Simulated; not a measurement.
# Sc2Hf6O15 at 3 levels of theory: results, times and hardware

The system is a periodic cell of composition Sc2Hf6O15. A relaxation of cell and atoms at the r²SCAN level (23 atoms, 2×4×4 k mesh) needed 4.7 min, on 8 threads of an Arm Neoverse V2. Every run below took under five minutes.

Starting cell: 23 atoms, space group P1, edges of 10.439, 5.005 and 5.033 Å, angles of 90°, 11.43 Å³ per atom. Relaxations of cell and atoms, computed with an electronic-structure code. Settings: a 2×4×4 k mesh; no spin polarisation.

| Method | Basis | Relaxed volume (Å³/atom) | Gap (eV) | Wall time | Hardware |
| --- | --- | --- | --- | --- | --- |
| PBE | PAW (an earlier set), 420 eV | 11.86 | 2.82 | 98 s | 8 threads, Intel Xeon Platinum 8375C (Ice Lake) |
| PBEsol | PAW (an earlier set), 420 eV | 11.46 | 2.79 | 1.8 min | 8 threads, Intel Xeon Platinum 8375C (Ice Lake) |
| r²SCAN | PAW (an earlier set), 500 eV | 11.59 | 3.23 | 4.7 min | 8 threads, Arm Neoverse V2 |

No ratio to PBE is drawn for r²SCAN, since the runs differ in hardware and settings.

The r²SCAN run was launched with `dft run input.yaml --threads 8 --pin off --max-ram 24576MiB --backend cpu --events-out ev --progress --plain --runs-dir out`.

Each time is the wall time of a single run on a shared host, where other jobs can slow it. The times of the program are those of a development build of December 2026. Gaps are read on the k mesh, which can miss the band edges. The results hold for the settings shown, and need not be converged.
